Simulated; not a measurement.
# CH7AlN at 6 levels of theory: results, times and hardware

CH7AlN has 10 atoms, and is taken here with a charge of +1 and with spin multiplicity 1. A run at the CCSD(T)/def2-TZVPP level (202 basis functions) took 33 s, on 2 threads of an Arm Neoverse V2.

Neighbour distances include: Al–N 1.72 Å, Al–C 1.90 Å, N–H 1.01 Å, C–H 1.09 Å. No bond of normal length joins CH5AlN and H2, which come within 2.10 Å. Single points, run with an electronic-structure code. Settings: def2-TZVPP (202 functions). Each one ran with 2 threads of an Arm Neoverse V2.

| Method | Energy (hartree) | Correlation energy (hartree) | HOMO–LUMO gap (eV) | Wall time | Notes |
| --- | --- | --- | --- | --- | --- |
| PBE-D4 | −339.02883 | – | – | 1.6 s |  |
| r²SCAN-D4 | −339.20988 | – | – | 3.3 s |  |
| B3LYP-D4 | −339.33480 | – | – | 1.9 s |  |
| PBE0-D4 | −339.06391 | – | 7.28 | 1.9 s |  |
| ωB97M-V | −339.21860 | – | – | 7.0 s |  |
| CCSD(T) | −338.65954 | −0.53605 | – | 33 s | 7 frozen orbitals |

At the same numerical settings on the same kind of machine, r²SCAN-D4 took about 2.0 times as long as PBE-D4, ωB97M-V about 4.4 times and CCSD(T) about 21 times.

The CCSD(T) run was launched with `dft run in.yaml --threads 2 --pin off --events-out ev --progress --plain --max-ram 4352MiB`.

Times are wall-clock times, each measured once on a host shared with other jobs, which makes it rough. The program was a development build of December 2026, and later builds may differ in speed. Unless noted, its times include a search for a lower state from other starts. The results hold for the settings shown, and need not be converged.
